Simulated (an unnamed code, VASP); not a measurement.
# Sn2Ge at 4 levels of theory: results, times and hardware

The system is a crystal of composition Sn2Ge. A run at the HSE06 level (6 atoms, 6×6×2 k mesh) finished in 82 s in the unnamed code, on 4 threads of an Arm Neoverse V1.

Cell: 6 atoms, space group P-3m1, edges of 4.455, 4.455 and 10.844 Å, angles of 90°, 90° and 120°, 31.07 Å³ per atom. Single points with forces and stress, computed with the unnamed code. Settings: a 6×6×2 k mesh; no spin polarisation.

| Method | Basis | Gap (eV) | Pressure (GPa) | Largest force (eV/Å) | Wall time | Hardware | Notes |
| --- | --- | --- | --- | --- | --- | --- | --- |
| PBE | PAW, 420 eV | none | 1.9 | 0.092 | 3.9 s | 2 threads, Arm Neoverse V2 | also bands on a path |
| PBEsol | PAW, 420 eV | none | −0.4 | 0.079 | 2.1 s | 4 threads, Arm Neoverse V1 |  |
| r²SCAN | PAW, 500 eV | none | 0.0 | 0.003 | 8.7 s | 2 threads, Arm Neoverse V2 | also bands on a path |
| HSE06 | PAW, 420 eV | none | −0.1 | 0.052 | 82 s | 4 threads, Arm Neoverse V1 |  |
| HSE06 | PAW, 420 eV | none | −0.1 | 0.052 | 1.8 min | 1 × NVIDIA H100 + 2 threads, AMD EPYC 7R13 (Zen 3) | also bands on a path |

On like hardware and at like settings, HSE06 (CPU) took about 39 times as long as PBEsol. No ratio to PBEsol is drawn for r²SCAN or HSE06 (GPU), since the runs differ in hardware and settings.

Starting cell: 6 atoms, space group P-3m1, edges of 4.511, 4.511 and 11.000 Å, angles of 90°, 90° and 120°, 32.31 Å³ per atom. Relaxation of cell and atoms, computed with VASP 6.6.1. Settings: plane waves to 600 eV with PAW (Ge_d, Sn_d); a 6×6×2 k mesh; no spin polarisation; r²SCAN. Result: relaxed volume 31.04 Å³/atom, no gap.

The HSE06 (CPU) run was launched with `dft run input.yaml --threads 4 --pin off --max-ram 4608MiB --backend cpu --events-out ev --progress --plain --runs-dir out`.

Times are wall-clock times, each measured once on a shared host, where other jobs can slow it. Other jobs may have used the GPU too. The times of the unnamed code are those of a development build of December 2026. The results hold for the settings shown, and need not be converged.
